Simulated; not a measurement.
# The cost of calculations on GaAlSiH4

GaAlSiH4 has 7 atoms, and is taken here as neutral and with spin multiplicity 3, which need not be its ground state. A run at the r²SCAN-D4/def2-SVP level (88 basis functions) took 11 s, on 1 thread of an Arm Neoverse N1. Every run below took under a minute.

Neighbour distances: Ga–Al 2.71 Å, Al–Si 2.35 Å, Si–H 1.50 Å, Al–H 1.69 to 1.70 Å. Single points, run with an electronic-structure code. Settings: unrestricted. Each run used 1 thread of an Arm Neoverse N1.

| Method | Basis | Energy (hartree) | Wall time | Notes |
| --- | --- | --- | --- | --- |
| r²SCAN-D4 | def2-SVP (88 functions) | −2458.60746 | 11 s | no search from other starts |
| HF | STO-3G (40 functions) | −2427.69049 | 19 s |  |

No cost ratio is given, since the runs differ in settings. ⟨S²⟩ of the unrestricted determinant reaches 3.01, against 2.00 for a pure spin state.

The r²SCAN-D4/def2-SVP run was launched with `dft run input.yaml --threads 1 --pin off --max-ram 2610MiB --events-out events.jsonl --progress --plain --runs-dir runs`.

Each time is the wall time of a single run on a shared host, where other jobs can slow it. The times of the program are those of a development build of December 2026. Unless noted, its times include a search for a lower state from other starts. Results belong to these settings; their convergence is not shown here.
